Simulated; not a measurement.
# C4H6F2 at 2 levels of theory: results, times and hardware

C4H6F2 (SMILES FC1CCC1F) has 12 atoms, and is taken here as neutral and with spin multiplicity 3, which need not be its ground state. A run at the B2GP-PLYP/def2-SVP level (114 basis functions) took 2.4 s, on 4 threads of an AMD EPYC 9R45 (Zen 5).

Neighbour distances: C–F 1.37 Å, C–C 1.52 to 1.54 Å, C–H 1.09 Å. Single point, run with an electronic-structure code. Settings: def2-SVP (114 functions); unrestricted. B2GP-PLYP (6 frozen orbitals) took 2.4 s on 4 threads of an AMD EPYC 9R45 (Zen 5). Result: energy −354.67794 hartree.

Another geometry was used too. Neighbour distances: C–F 1.21 to 1.37 Å, C–C 1.57 to 1.75 Å, C–H 0.84 to 1.19 Å. The geometry need not be a minimum. Single point, run with an electronic-structure code. Settings: def2-SVPD (174 functions); unrestricted. LC-ωPBE took 3.7 s on 4 threads of an AMD EPYC 9R45 (Zen 5). Result: energy −354.76826 hartree.

The B2GP-PLYP/def2-SVP run was launched with `dft run in.yaml --threads 4 --pin off --events-out ev --progress --plain --max-ram 10444MiB`.

Times are wall-clock times, each measured once on a host shared with other jobs, which makes it rough. The program was a development build of December 2026, and later builds may differ in speed. Unless noted, its times include a search for a lower state from other starts. Results belong to these settings; their convergence is not shown here.
